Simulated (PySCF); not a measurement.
# What PBE and B3LYP cost for C15H16O3

C15H16O3 (SMILES CCCc1cc(O)c(O)cc1-c1ccc(O)cc1) has 34 atoms, and is taken here as neutral and with spin multiplicity 1. An NMR calculation at the B3LYP/pcSseg-1 level (386 basis functions) finished in 5.0 min in PySCF, on 1 thread of an AMD EPYC 9R14 (Zen 4). Every run below took under ten minutes.

Neighbour distances: C–O 1.36 to 1.38 Å, C–C 1.38 to 1.53 Å, O–H 0.96 to 0.97 Å, C–H 1.08 to 1.09 Å. NMR calculations, run with PySCF 2.14.0 (with in-house routines). Settings: pcSseg-1 (386 functions); density fitting. Each one ran with 1 thread of an AMD EPYC 9R14 (Zen 4).

| Method | Mean C shielding (ppm) | Mean H shielding (ppm) | HOMO–LUMO gap (eV) | Wall time | Notes |
| --- | --- | --- | --- | --- | --- |
| PBE | 69.5 | 27.63 | 3.63 | 7.2 min |  |
| B3LYP | 66.1 | 27.81 | 5.14 | 5.0 min |  |
| PBE0 | 72.2 | 27.64 | 5.52 | 5.7 min | also fields on a grid |

No ratio to PBE is drawn for B3LYP or PBE0, because of different settings or possibly different loads on the hosts. A busy host probably lengthened the runs of PBE, B3LYP and PBE0.

Each time is the wall time of a single run on a host shared with other jobs, which makes it rough. Results belong to these settings; their convergence is not shown here.
